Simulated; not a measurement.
# What HF and PBE0 cost for ClF2

ClF2 has 3 atoms, and is taken here with a charge of −1 and with spin multiplicity 1. A run at the PBE0-D4/def2-TZVPD level (126 basis functions) finished in 3.9 s, on 1 thread of an Arm Neoverse N1. Every run below took under ten seconds.

Neighbour distances: Cl–F 1.97 Å. No bond of normal length joins ClF and F, which come within 1.94 Å. Single points with forces, run with an electronic-structure code. Settings: def2-TZVPD (126 functions).
- HF: 1.3 s on 1 thread of an Intel Xeon 6975P-C (Granite Rapids); energy −658.30483 hartree
- PBE0-D4: 3.9 s on 1 thread of an Arm Neoverse N1; energy −659.57922 hartree

No cost ratio is given, since the runs differ in hardware.

The PBE0-D4 run was launched with `dft run input.yaml --threads 1 --pin off --max-ram 2560MiB --backend cpu --events-out ev --progress --plain --runs-dir out`.

Each time is the wall time of a single run on a shared host, where other jobs can slow it. The times of the program are those of a development build of December 2026. Unless noted, its times include a search for a lower state from other starts. The results hold for the settings shown, and need not be converged.
